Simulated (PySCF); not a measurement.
# Timings for C4H4LiSe: PBE, PBE0 and more

C4H4LiSe has 10 atoms, and is taken here with a charge of +1 and with spin multiplicity 1. A run at the PBE0-D3(BJ)/def2-TZVP level (210 basis functions) finished in 18 s in PySCF, on 1 thread of an Arm Neoverse N1. Every run below took under a minute.

Neighbour distances include: C–Se 1.86 Å, Li–Se 2.59 Å, C–C 1.38 to 1.43 Å, Li–C 2.28 to 2.35 Å. Single points, computed with PySCF 2.14.0 (with in-house routines). Settings: def2-TZVP (210 functions); density fitting. Each one ran with 1 thread of an Arm Neoverse N1.

| Method | Energy (hartree) | HOMO–LUMO gap (eV) | Wall time |
| --- | --- | --- | --- |
| PBE-D3(BJ) | −2563.18763 | 4.54 | 35 s |
| B97-2 | −2564.34213 | 6.12 | 20 s |
| LC-ωPBE | −2563.29677 | 11.03 | 40 s |
| PBE0-D3(BJ) | −2563.28124 | 6.42 | 18 s |

On like hardware and at like settings, PBE0-D3(BJ) took about 0.51 times as long as PBE-D3(BJ). A ratio under one can come from fewer iterations or a quieter host.

Each time is the wall time of a single run on a shared host, where other jobs can slow it. Results belong to these settings; their convergence is not shown here.
